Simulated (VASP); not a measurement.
# What PBE and HSE06 cost for Cd2Zn2Te2Se2

The system is an interface cell of composition Cd2Zn2Te2Se2. A run at the HSE06 level (8 atoms, 4×3×2 k mesh) took 2.0 h in VASP, with 1 MPI rank on an AMD EPYC (Zen 5).

Cell: 8 atoms, edges of 4.306, 6.089 and 8.564 Å, angles of 90°. Single points with forces and stress, computed with VASP 6.6.1. Settings: plane waves to 400 eV with PAW (Cd, Se, Te, Zn); no spin polarisation.

| Method | k mesh | Gap (eV) | Largest force (eV/Å) | Wall time | Hardware | Notes |
| --- | --- | --- | --- | --- | --- | --- |
| PBE | 4×3×2 | 0.80 | 0.030 | 62 s | 1 MPI rank, Intel Xeon |  |
| PBEsol | 6×4×2 | 0.69 | 0.011 | 2.0 min | 1 MPI rank, Intel Xeon | also fields on a grid |
| HSE06 | 4×3×2 | 1.71 | 0.031 | 2.0 h | 1 MPI rank, AMD EPYC (Zen 5) |  |

No ratio to PBE is drawn for HSE06, since the runs differ in hardware and settings. The gap is 0.91 eV wider with HSE06 than with PBE. The time of HSE06 includes a first step with PBE, which took 55 s.

Each step of the HSE06 run was launched with `mpirun -np 1 vasp_std > vasp.out`.

Each time is the wall time of a single run on a shared host, where other jobs can slow it. Gaps lie between the cell's highest filled and lowest empty level on the k mesh. The results hold for the settings shown, and need not be converged.
